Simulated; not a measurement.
How long does CCSDT(Q) take for Ga2AlH?

Ga2AlH has 4 atoms, and is taken here as neutral and with spin multiplicity 5, which need not be its ground state. A run at the CCSDT(Q)/cc-pVTZ level (134 basis functions) finished in 40 s, on one NVIDIA H100 GPU and 2 threads of an AMD EPYC 7R13 (Zen 3). Every run below took under a minute.

Neighbour distances: Ga–Ga 2.84 Å, Ga–Al 2.46 to 2.56 Å, Ga–H 1.59 Å. Single points, computed with an electronic-structure code.

Method    Basis                    Energy (hartree)  Correlation energy (hartree)  Wall time  Hardware                                            Notes
PBE       cc-pVTZ (134 functions)  −4092.00225       –                             9.0 s      1 × NVIDIA H100 + 2 threads, AMD EPYC 7R13 (Zen 3)  unrestricted
r²SCAN    cc-pVTZ (134 functions)  −4092.67196       –                             5.5 s      1 × NVIDIA H100 + 2 threads, AMD EPYC 7R13 (Zen 3)  unrestricted
HF        cc-pVTZ (134 functions)  −4089.00742       –                             11 s       1 thread, AMD EPYC 7R13 (Zen 3)                     unrestricted
B3LYP     cc-pVTZ (134 functions)  −4092.83123       –                             3.2 s      1 × NVIDIA H100 + 2 threads, AMD EPYC 7R13 (Zen 3)  unrestricted
PBE0      cc-pVTZ (134 functions)  −4092.10153       –                             5.5 s      1 × NVIDIA H100 + 2 threads, AMD EPYC 7R13 (Zen 3)  unrestricted
ωB97M-V   cc-pVTZ (134 functions)  −4092.47746       –                             6.0 s      1 × NVIDIA H100 + 2 threads, AMD EPYC 7R13 (Zen 3)  unrestricted
B2PLYP    cc-pVTZ (134 functions)  −4091.76207       –                             3.4 s      1 × NVIDIA H100 + 2 threads, AMD EPYC 7R13 (Zen 3)  33 frozen orbitals; unrestricted
MP2       cc-pVDZ (77 functions)   −4088.98836       −0.13492                      2.0 s      1 thread, AMD EPYC 9R45 (Zen 5)                     33 frozen orbitals; restricted open-shell
RPA@PBE   cc-pVTZ (134 functions)  −4089.30383       −0.35247                      14 s       1 × NVIDIA H100 + 2 threads, AMD EPYC 7R13 (Zen 3)  33 frozen orbitals; unrestricted
CCSD(T)   cc-pVTZ (134 functions)  −4089.20475       −0.19733                      4.3 s      1 × NVIDIA H100 + 2 threads, AMD EPYC 7R13 (Zen 3)  33 frozen orbitals; unrestricted
CCSDT(Q)  cc-pVTZ (134 functions)  −4089.20771       −0.20029                      40 s       1 × NVIDIA H100 + 2 threads, AMD EPYC 7R13 (Zen 3)  33 frozen orbitals; unrestricted

No ratio to PBE/cc-pVTZ is drawn for the higher levels, because of different hardware or settings or searches for a lower state. CCSDT(Q)/cc-pVTZ lies 2.96 millihartree below CCSD(T)/cc-pVTZ.

The CCSDT(Q)/cc-pVTZ run was launched with:
    dft run in.yaml --threads 2 --pin off --events-out ev --progress --plain --max-ram 24576MiB --backend cuda --devices 0, --max-vram 18GiB

Each time is the wall time of a single run on a host shared with other jobs, which makes it rough. Other jobs may have used the GPU too. The program was a development build of December 2026, and later builds may differ in speed. Unless noted, its times include a search for a lower state from other starts. Results belong to these settings; their convergence is not shown here.
